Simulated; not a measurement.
Timings for C9H16Hf: PBE, PBE-QIDH and more

C9H16Hf has 26 atoms, and is taken here with a charge of +1 and with spin multiplicity 2. A run at the PBE-QIDH/def2-TZVP level (415 basis functions) needed 15 s, on one NVIDIA H100 GPU and 2 threads of an AMD EPYC 7R13 (Zen 3), building on an earlier run. Every run below took under a minute.

Neighbour distances: Hf–C 2.23 to 2.55 Å, C–C 1.42 to 1.50 Å, C–H 1.09 to 1.11 Å. Single points, computed with an electronic-structure code. Settings: def2-TZVP (415 functions); unrestricted; no search from other starts; density fitting; core potential. Each run used one NVIDIA H100 GPU and 2 threads of an AMD EPYC 7R13 (Zen 3).

Method    Energy (hartree)  Wall time  Notes
PBE-D4    −400.02037        11 s       started from an earlier run
PBE0-D4   −400.02847        18 s
PBE-QIDH  −399.84223        15 s       9 frozen orbitals; started from an earlier run

No ratio to PBE-D4 is drawn for PBE0-D4 or PBE-QIDH, because of different settings or a start from an earlier run. A busy host probably lengthened the run of PBE-D4.

The PBE-QIDH run was launched with:
    dft run in.yaml --threads 2 --pin off --events-out ev --progress --plain --max-ram 32768MiB --backend cuda --devices 0, --max-vram 18GiB

Times are wall-clock times, each measured once on a host shared with other jobs, which makes it rough. Other jobs may have used the GPU too. The program was a development build of December 2026, and later builds may differ in speed. The results hold for the settings shown, and need not be converged.
